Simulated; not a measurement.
# The cost of calculations on C5H21N3Si3

C5H21N3Si3 (SMILES C[SiH2]N(C)[SiH2]N(C)[SiH2]N(C)C) has 32 atoms, and is taken here as neutral and with spin multiplicity 1. A run at the RPA@PBE/def2-SVP level (271 basis functions) finished in 20 s, on 4 threads of an Arm Neoverse V1, building on an earlier run. Every run below took under a minute.

Neighbour distances include: Si–N 1.75 to 1.76 Å, Si–C 1.89 Å, C–N 1.45 to 1.47 Å, Si–H 1.50 to 1.51 Å. Single points, computed with an electronic-structure code. Settings: no search from other starts. Each run used 4 threads of an Arm Neoverse V1.

| Method | Basis | Energy (hartree) | Correlation energy (hartree) | HOMO–LUMO gap (eV) | Wall time | Notes |
| --- | --- | --- | --- | --- | --- | --- |
| PBE-D4 | def2-SVP (271 functions) | −1234.53894 | – | 4.98 | 7.0 s | started from an earlier run |
| r²SCAN-D4 | def2-TZVP (485 functions) | −1235.89010 | – | 5.26 | 29 s | started from an earlier run |
| HF | STO-3G (88 functions) | −1217.40874 | – | 18.51 | 0.95 s |  |
| PBE0-D4 | def2-SVP (271 functions) | −1234.68763 | – | 7.16 | 14 s | started from an earlier run |
| MP2 | def2-SVP (271 functions) | −1232.80842 | −1.53062 | – | 14 s | 23 frozen orbitals; started from an earlier run |
| RPA@PBE | def2-SVP (271 functions) | −1233.77368 | −2.59996 | – | 20 s | 23 frozen orbitals; started from an earlier run |

No ratio to PBE-D4/def2-SVP is drawn for the higher levels, because of different settings or a start from an earlier run.

The RPA@PBE/def2-SVP run was launched with `dft run in.yaml --threads 4 --pin off --events-out ev --progress --plain --max-ram 6963MiB`.

Each time is the wall time of a single run on a host shared with other jobs, which makes it rough. The times of the program are those of a development build of December 2026. Results belong to these settings; their convergence is not shown here.
